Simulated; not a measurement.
Timings for C2H5BClN: LDA, CCSD(T) and more

C2H5BClN has 10 atoms, and is taken here as neutral and with spin multiplicity 1. A run at the CCSD(T)/def2-TZVPP level (236 basis functions) took 1.8 min, on 4 threads of an Arm Neoverse V1. Every run below took under five minutes.

Neighbour distances include: B–Cl 1.86 Å, C–N 1.15 to 1.41 Å, B–C 1.56 Å, C–H 1.09 Å. Single points, computed with an electronic-structure code. Hardware for each run: 4 threads of an Arm Neoverse V1.

Method      Basis                       Energy (hartree)  Correlation energy (hartree)  HOMO–LUMO gap (eV)  Dipole (D)  Wall time  Notes
LDA         def2-TZVPP (236 functions)  −616.13867        –                             3.83                –           1.1 s
BLYP-D4     def2-TZVPP (236 functions)  −619.04585        –                             3.92                –           2.0 s
B97M-V      def2-TZVPP (236 functions)  −618.98009        –                             4.61                –           8.5 s
r²SCAN-D4   def2-TZVPP (236 functions)  −618.97132        –                             4.46                7.78        4.0 s      also forces
HSE06-D4    def2-TZVPP (236 functions)  −618.73643        –                             5.48                –           2.7 s
PBE0-D4     def2-TZVPP (236 functions)  −618.75383        –                             6.26                –           2.5 s
r²SCAN0-D4  def2-TZVPP (236 functions)  −618.94963        –                             6.60                –           4.3 s
PBE-QIDH    def2-TZVPP (236 functions)  −618.63864        –                             –                   –           4.6 s      9 frozen orbitals
MP2         def2-QZVPP (448 functions)  −618.25728        −0.87992                      –                   –           18 s       9 frozen orbitals
RPA@PBE     def2-TZVPP (236 functions)  −618.65382        −1.35175                      –                   –           4.3 s      9 frozen orbitals
CCSD(T)     def2-TZVPP (236 functions)  −618.25822        −0.90076                      –                   –           1.8 min    9 frozen orbitals

On like hardware and at like settings, PBE-QIDH/def2-TZVPP took about 4.1 times as long as LDA/def2-TZVPP, RPA@PBE/def2-TZVPP about 3.9 times and CCSD(T)/def2-TZVPP about 99 times. No ratio to LDA/def2-TZVPP is drawn for r²SCAN-D4/def2-TZVPP or MP2/def2-QZVPP, since the runs differ in settings.

The CCSD(T)/def2-TZVPP run was launched with:
    dft run in.yaml --threads 4 --pin off --events-out ev --progress --plain --max-ram 10444MiB

Times are wall-clock times, each measured once on a host shared with other jobs, which makes it rough. The times of the program are those of a development build of December 2026. Unless noted, its times include a search for a lower state from other starts. Results belong to these settings; their convergence is not shown here.
